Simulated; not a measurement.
# What r²SCAN and CCSD(T) cost for C2HNSn

C2HNSn (SMILES C#C[N]=[Sn]) has 5 atoms, and is taken here as neutral and with spin multiplicity 1. A run at the CCSD(T)/def2-TZVPP level (157 basis functions) finished in 44 s, on 1 thread of an Arm Neoverse N1. Every run below took under a minute.

Neighbour distances: Sn–N 1.89 Å, C–N 1.28 Å, C–C 1.23 Å, C–H 1.07 Å. Single points, computed with an electronic-structure code. Settings: core potential. Each run used 1 thread of an Arm Neoverse N1.

| Method | Basis | Energy (hartree) | Correlation energy (hartree) | HOMO–LUMO gap (eV) | Dipole (D) | Wall time | Notes |
| --- | --- | --- | --- | --- | --- | --- | --- |
| PBE0 | def2-TZVPD (176 functions) | −345.68324 | – | 3.55 | 3.57 | 14 s | also forces |
| CCSD(T) | def2-TZVPP (157 functions) | −344.91859 | −0.84959 | – | – | 44 s | 7 frozen orbitals |

No cost ratio is given, since the runs differ in settings.

Another geometry was used too. Neighbour distances: Sn–N 1.85 Å, C–N 1.29 Å, C–C 1.21 Å, C–H 1.05 Å. Single point, run with an electronic-structure code. Settings: def2-SVP (73 functions); no search from other starts; core potential. r²SCAN-D4 took 3.6 s on 1 thread of an Arm Neoverse N1. Result: energy −345.68395 hartree, HOMO–LUMO gap 2.64 eV.

The CCSD(T)/def2-TZVPP run was launched with `dft run input.yaml --threads 1 --pin off --max-ram 2610MiB --events-out events.jsonl --progress --plain --runs-dir runs`.

Each time is the wall time of a single run on a shared host, where other jobs can slow it. The program was a development build of December 2026, and later builds may differ in speed. Unless noted, its times include a search for a lower state from other starts. Results belong to these settings; their convergence is not shown here.
